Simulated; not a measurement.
# HgSe2 at 9 levels of theory: results, times and hardware

HgSe2 has 3 atoms, and is taken here with a charge of −1 and with spin multiplicity 2. A run at the CCSD(T)/def2-SVPD level (117 basis functions) took 28 s, on 4 threads of an Arm Neoverse V1, building on an earlier run. Every run below took under a minute.

Neighbour distances: Se–Se 2.28 Å. No bond of normal length joins Hg and Se2, which come within 3.32 Å. Single points, run with an electronic-structure code. Settings: unrestricted; no search from other starts; core potential. Hardware for each run: 4 threads of an Arm Neoverse V1.

| Method | Basis | Energy (hartree) | Correlation energy (hartree) | Wall time | Notes |
| --- | --- | --- | --- | --- | --- |
| PBE-D4 | def2-TZVPD (160 functions) | −4956.04222 | – | 4.0 s | started from an earlier run |
| r²SCAN-D4 | def2-TZVPD (160 functions) | −4956.76128 | – | 13 s | started from an earlier run; also forces |
| HF | def2-mTZVP (108 functions) | −4952.29587 | – | 2.7 s | also forces |
| PBE0-D4 | def2-TZVPD (160 functions) | −4956.14702 | – | 11 s | started from an earlier run |
| ωB97M-V | def2-TZVPD (160 functions) | −4956.35531 | – | 34 s | started from an earlier run |
| ωB97X-V | def2-TZVPD (160 functions) | −4956.22301 | – | 25 s | started from an earlier run |
| MP2 | def2-TZVPD (160 functions) | −4953.29979 | −0.99183 | 6.0 s | 18 frozen orbitals; started from an earlier run |
| RPA@PBE | def2-TZVPD (160 functions) | −4953.61556 | −1.36412 | 7.5 s | 18 frozen orbitals; started from an earlier run |
| CCSD(T) | def2-SVPD (117 functions) | −4952.57060 | −0.85915 | 28 s | 18 frozen orbitals; started from an earlier run |

No ratio to PBE-D4/def2-TZVPD is drawn for the higher levels, because of different settings or a start from an earlier run. The highest filled level lies above zero in at least one run, where the extra charge is then held only by the finite basis.

The CCSD(T)/def2-SVPD run was launched with `dft run in.yaml --threads 4 --pin off --events-out ev --progress --plain --max-ram 3916MiB`.

Each time is the wall time of a single run on a host shared with other jobs, which makes it rough. The program was a development build of December 2026, and later builds may differ in speed. The results hold for the settings shown, and need not be converged.
